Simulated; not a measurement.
# Timings for C4H8Sn: HF and r²SCAN

C4H8Sn has 13 atoms, and is taken here as neutral and with spin multiplicity 1. A run at the r²SCAN-D4/def2-SVP level (122 basis functions) finished in 1.1 s, on 2 threads of an Intel Xeon 6975P-C (Granite Rapids).

Neighbour distances: Sn–C 2.28 Å, C–C 1.20 to 1.53 Å, Sn–H 1.81 Å, C–H 1.05 to 1.09 Å. No bond of normal length joins C2H6Sn and C2H2, which come within 2.89 Å. Single points, run with an electronic-structure code. Hardware for each run: 2 threads of an Intel Xeon 6975P-C (Granite Rapids).

| Method | Basis | Energy (hartree) | HOMO–LUMO gap (eV) | Wall time | Notes |
| --- | --- | --- | --- | --- | --- |
| r²SCAN-D4 | def2-SVP (122 functions) | −371.27662 | 3.07 | 1.1 s | no search from other starts; core potential |
| HF | STO-3G (55 functions) | −6117.40777 | – | 0.38 s |  |

No ratio is drawn from the two times, since the runs differ in settings.

The r²SCAN-D4/def2-SVP run was launched with `dft run input.yaml --threads 2 --pin off --max-ram 5220MiB --events-out events.jsonl --progress --plain --runs-dir runs`.

Each time is the wall time of a single run on a host shared with other jobs, which makes it rough. The program was a development build of December 2026, and later builds may differ in speed. Unless noted, its times include a search for a lower state from other starts. Results belong to these settings; their convergence is not shown here.
